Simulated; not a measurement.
# What HF and r²SCAN cost for C3H5LiZn

C3H5LiZn has 10 atoms, and is taken here as neutral and with spin multiplicity 1. A run at the r²SCAN-D4/def2-SVP level (107 basis functions) took 2.4 s, on 2 threads of an Arm Neoverse V1. Every run below took under ten seconds.

Neighbour distances include: Li–Zn 2.60 Å, C–C 1.29 to 1.30 Å, Li–C 2.18 to 2.42 Å, C–H 1.08 Å. Single points, computed with an electronic-structure code. Each run used 2 threads of an Arm Neoverse V1.

| Method | Basis | Energy (hartree) | Wall time | Notes |
| --- | --- | --- | --- | --- |
| r²SCAN-D4 | def2-SVP (107 functions) | −1903.66901 | 2.4 s | no search from other starts |
| HF | STO-3G (43 functions) | −1879.54660 | 1.1 s |  |

No ratio is drawn from the two times, since the runs differ in settings.

The r²SCAN-D4/def2-SVP run was launched with `dft run input.yaml --threads 2 --pin off --max-ram 4350MiB --events-out events.jsonl --progress --plain --runs-dir runs`.

Each time is the wall time of a single run on a host shared with other jobs, which makes it rough. The program was a development build of December 2026, and later builds may differ in speed. Unless noted, its times include a search for a lower state from other starts. The results hold for the settings shown, and need not be converged.
